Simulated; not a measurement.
# How long does PBE0 take for SnN3H7?

SnN3H7 (SMILES [NH2][SnH]([NH2])[NH2]) has 11 atoms, and is taken here as neutral and with spin multiplicity 3, which need not be its ground state. A run at the PBE0/def2-TZVPD level (230 basis functions) finished in 33 s, on 2 threads of an Arm Neoverse V2.

Neighbour distances: Sn–N 2.03 to 2.04 Å, Sn–H 1.72 Å, N–H 1.02 Å. Single point, run with an electronic-structure code. Settings: def2-TZVPD (230 functions); unrestricted; core potential. PBE0 took 33 s on 2 threads of an Arm Neoverse V2. Result: energy −382.48074 hartree.

Another geometry was used too. Neighbour distances: Sn–N 2.00 to 2.03 Å, Sn–H 1.68 Å, N–H 1.01 Å. Single point, run with an electronic-structure code. Settings: def2-SVP (103 functions); unrestricted; no search from other starts; core potential. r²SCAN-D4 took 5.7 s on 2 threads of an Arm Neoverse V2. Result: energy −382.41987 hartree.

The PBE0/def2-TZVPD run was launched with `dft run input.yaml --threads 2 --pin off --max-ram 5220MiB --events-out events.jsonl --progress --plain --runs-dir runs`.

Each time is the wall time of a single run on a shared host, where other jobs can slow it. The times of the program are those of a development build of December 2026. Unless noted, its times include a search for a lower state from other starts. Results belong to these settings; their convergence is not shown here.
